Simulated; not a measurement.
# What PBE and HSE06 cost for MgIn2O4

The system is a crystal of composition MgIn2O4. A run at the HSE06 level (14 atoms, 4×4×4 k mesh) finished in 74 s, on one NVIDIA H100 GPU and 2 threads of an AMD EPYC 7R13 (Zen 3).

Cell: 14 atoms, space group Fd-3m, edges of 6.324 Å, angles of 60°, 12.78 Å³ per atom. Single points with forces, stress and bands on a path, run with an electronic-structure code. Settings: no spin polarisation. Each one ran with one NVIDIA H100 GPU and 2 threads of an AMD EPYC 7R13 (Zen 3).

| Method | Basis | k mesh | Gap (eV) | Pressure (GPa) | Largest force (eV/Å) | Wall time | Notes |
| --- | --- | --- | --- | --- | --- | --- | --- |
| PBE | PAW, 420 eV | 6×6×6 | 2.04 | 5.5 | 0.268 | 6.6 s | also fields on a grid |
| r²SCAN | PAW, 500 eV | 6×6×6 | 2.60 | 0.0 | 0.001 | 5.9 s | also fields on a grid |
| HSE06 | PAW, 420 eV | 4×4×4 | 3.54 | −0.9 | 0.135 | 74 s |  |
| PBE0 | PAW, 420 eV | 4×4×4 | 4.25 | −0.9 | 0.143 | 74 s |  |

No ratio to PBE is drawn for r²SCAN, HSE06 or PBE0, since the runs differ in settings.

Starting cell: 14 atoms, space group Fd-3m, edges of 6.400 Å, angles of 60°, 13.24 Å³ per atom. Relaxations of cell and atoms, computed with an electronic-structure code. Settings: no spin polarisation.

| Method | Basis | k mesh | Relaxed volume (Å³/atom) | Gap (eV) | Wall time | Hardware | Notes |
| --- | --- | --- | --- | --- | --- | --- | --- |
| PBE-D3(BJ) | PAW, 420 eV | 6×6×6 | 12.97 | 1.95 | 44 s | 4 threads, AMD EPYC (Zen 3) | also fields on a grid |
| r²SCAN | PAW, 500 eV | 4×4×4 | 12.78 | 2.60 | 13 s | 1 × NVIDIA H100 + 2 threads, AMD EPYC 7R13 (Zen 3) |  |

No ratio is drawn from the two times, since the runs differ in hardware and settings.

Each time is the wall time of a single run on a shared host, where other jobs can slow it. Other jobs may have used the GPU too. The times of the program are those of a development build of December 2026. Gaps are read on the k mesh, which can miss the band edges. Results belong to these settings; their convergence is not shown here.
